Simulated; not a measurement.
# Timings for C2H6AlClO: LDA, CCSD(T) and more

C2H6AlClO (SMILES [AlH2][O]CCCl) has 11 atoms, and is taken here as neutral and with spin multiplicity 1. A run at the CCSD(T)/def2-TZVPP level (261 basis functions) needed 3.2 min, on 4 threads of an Arm Neoverse V1. Every run below took under five minutes.

Neighbour distances include: C–Cl 1.78 Å, Al–O 1.69 Å, C–O 1.40 Å, C–C 1.51 Å. Single points, run with an electronic-structure code. Each run used 4 threads of an Arm Neoverse V1.

| Method | Basis | Energy (hartree) | Correlation energy (hartree) | HOMO–LUMO gap (eV) | Dipole (D) | Wall time | Notes |
| --- | --- | --- | --- | --- | --- | --- | --- |
| LDA | def2-TZVPP (261 functions) | −853.95295 | – | 4.82 | – | 1.5 s |  |
| BLYP-D4 | def2-TZVPP (261 functions) | −857.74966 | – | 4.89 | – | 2.5 s |  |
| B97M-V | def2-TZVPP (261 functions) | −857.59605 | – | 5.43 | – | 12 s |  |
| r²SCAN-D4 | def2-TZVPP (261 functions) | −857.64584 | – | 5.57 | 1.48 | 6.0 s | also forces |
| BHLYP-D4 | def2-TZVPP (261 functions) | −857.71564 | – | 9.12 | – | 4.3 s |  |
| HSE06-D4 | def2-TZVPP (261 functions) | −857.32690 | – | 6.30 | – | 4.4 s |  |
| PBE0-D4 | def2-TZVPP (261 functions) | −857.34963 | – | 7.07 | – | 4.4 s |  |
| B2PLYP | def2-TZVPP (261 functions) | −857.42051 | – | – | – | 6.5 s | 13 frozen orbitals |
| MP2 | def2-QZVPP (491 functions) | −856.57272 | −0.91602 | – | – | 34 s | 13 frozen orbitals |
| RPA@PBE | def2-TZVPP (261 functions) | −856.98351 | −1.41450 | – | – | 6.5 s | 13 frozen orbitals |
| CCSD(T) | def2-TZVPP (261 functions) | −856.56313 | −0.93408 | – | – | 3.2 min | 13 frozen orbitals |

At the same numerical settings on the same kind of machine, B2PLYP/def2-TZVPP took about 4.3 times as long as LDA/def2-TZVPP, RPA@PBE/def2-TZVPP about 4.3 times and CCSD(T)/def2-TZVPP about 130 times. No ratio to LDA/def2-TZVPP is drawn for r²SCAN-D4/def2-TZVPP or MP2/def2-QZVPP, since the runs differ in settings.

Times are wall-clock times, each measured once on a host shared with other jobs, which makes it rough. The program was a development build of December 2026, and later builds may differ in speed. Unless noted, its times include a search for a lower state from other starts. Results belong to these settings; their convergence is not shown here.
